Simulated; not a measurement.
# Timings for MgSe2: PBE, CCSD(T) and more

MgSe2 has 3 atoms, and is taken here as neutral and with spin multiplicity 3, which need not be its ground state. A run at the CCSD(T)/def2-TZVPP level (128 basis functions) needed 23 s, on 4 threads of an Arm Neoverse V2, building on an earlier run.

Neighbour distances: Se–Se 2.32 Å, Mg–Se 2.61 Å. Single points, computed with an electronic-structure code. Settings: unrestricted; started from an earlier run. Each run used 4 threads of an Arm Neoverse V2.

| Method | Basis | Energy (hartree) | Correlation energy (hartree) | Wall time | Notes |
| --- | --- | --- | --- | --- | --- |
| BLYP-D4 | def2-TZVP (128 functions) | −5003.31576 | – | 1.9 s | no search from other starts |
| PBE-D4 | def2-TZVP (128 functions) | −5002.38984 | – | 1.7 s | no search from other starts |
| r²SCAN-D4 | def2-TZVP (128 functions) | −5003.18056 | – | 5.0 s | no search from other starts |
| HF | def2-TZVP (128 functions) | −4999.35336 | – | 1.9 s | no search from other starts |
| BHLYP-D4 | def2-TZVP (128 functions) | −5003.20328 | – | 3.3 s | no search from other starts |
| CAM-B3LYP-D4 | def2-TZVP (128 functions) | −5003.46754 | – | 4.0 s | no search from other starts |
| PBE0-D4 | def2-TZVP (128 functions) | −5002.55683 | – | 4.3 s |  |
| PBE-QIDH | def2-TZVP (128 functions) | −5001.87939 | – | 4.8 s | 19 frozen orbitals; no search from other starts |
| MP2 | def2-TZVP (128 functions) | −5000.05244 | −0.69908 | 2.3 s | 19 frozen orbitals; no search from other starts |
| RPA@PBE | def2-TZVP (128 functions) | −5000.36695 | −1.05903 | 2.6 s | 19 frozen orbitals; no search from other starts |
| CCSD(T) | def2-TZVPP (128 functions) | −5000.08970 | −0.73634 | 23 s | 19 frozen orbitals; no search from other starts |

No ratio to PBE-D4/def2-TZVP is drawn for the higher levels, because of different settings or a start from an earlier run.

The CCSD(T)/def2-TZVPP run was launched with `dft run in.yaml --threads 4 --pin off --events-out ev --progress --plain --max-ram 3916MiB`.

Each time is the wall time of a single run on a shared host, where other jobs can slow it. The times of the program are those of a development build of December 2026. Unless noted, its times include a search for a lower state from other starts. The results hold for the settings shown, and need not be converged.
